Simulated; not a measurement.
# The cost of calculations on NbTe7

The system is a crystal of composition NbTe7. A run at the r²SCAN level (8 atoms, 6×6×6 k mesh) needed 2.8 min, on 1 thread of an Intel Xeon Platinum 8259CL (Cascade Lake). Every run below took under five minutes.

Cell: 8 atoms, space group R3m, edges of 6.659 Å, angles of 94.9°, 36.47 Å³ per atom. Single points with forces and stress, run with an electronic-structure code. Settings: no spin polarisation. Each one ran with 1 thread of an Intel Xeon Platinum 8259CL (Cascade Lake).
- PBE (plane waves to 420 eV with PAW; 3×3×3 mesh): 17 s; no gap, pressure 0.0 GPa, largest force 0.037 eV/Å
- r²SCAN (plane waves to 500 eV with PAW; 6×6×6 mesh): 2.8 min; no gap, pressure −0.5 GPa, largest force 0.292 eV/Å

No cost ratio is given, since the runs differ in settings.

The r²SCAN run was launched with `dft run input.yaml --threads 1 --pin off --max-ram 2560MiB --backend cpu --events-out ev --progress --plain --runs-dir out`.

Each time is the wall time of a single run on a host shared with other jobs, which makes it rough. The program was a development build of December 2026, and later builds may differ in speed. The results hold for the settings shown, and need not be converged.
